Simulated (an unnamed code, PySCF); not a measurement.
The cost of calculations on C4H9FGe

C4H9FGe (SMILES C[C]([GeH3])=CCF) has 15 atoms, and is taken here as neutral and with spin multiplicity 1. A TDDFT calculation at the PBE0/def2-SVPD level (213 basis functions) took 36 s in PySCF, on 1 thread of an Arm Neoverse V1.

Neighbour distances include: Ge–C 1.97 Å, C–F 1.38 Å, C–C 1.33 to 1.50 Å, Ge–H 1.49 to 1.50 Å. TDDFT calculations with polarisability, computed with PySCF 2.14.0 (with in-house routines). Settings: density fitting. Hardware for each run: 1 thread of an Arm Neoverse V1.

Method  Basis                      Lowest singlet excitation (eV)  HOMO–LUMO gap (eV)  Wall time  Notes
KT3     pcseg-1 (142 functions)    6.54                            5.31                24 s       1 singlet and 5 triplets
PBE0    def2-SVPD (213 functions)  6.63                            7.28                36 s       6 singlets and 2 triplets

No ratio is drawn from the two times, since the runs differ in settings.

Neighbour distances include: Ge–C 1.97 Å, C–F 1.38 Å, C–C 1.33 to 1.50 Å, Ge–H 1.49 to 1.50 Å. Single point, run with the unnamed code. Settings: def2-SVP (147 functions); no search from other starts. r²SCAN-D4 result: energy −2334.04581 hartree.

The r²SCAN-D4/def2-SVP run was launched with:
    dft run input.yaml --threads 4 --pin off --max-ram 7830MiB --events-out events.jsonl --progress --plain --runs-dir runs

Times are wall-clock times, each measured once on a shared host, where other jobs can slow it. The results hold for the settings shown, and need not be converged.
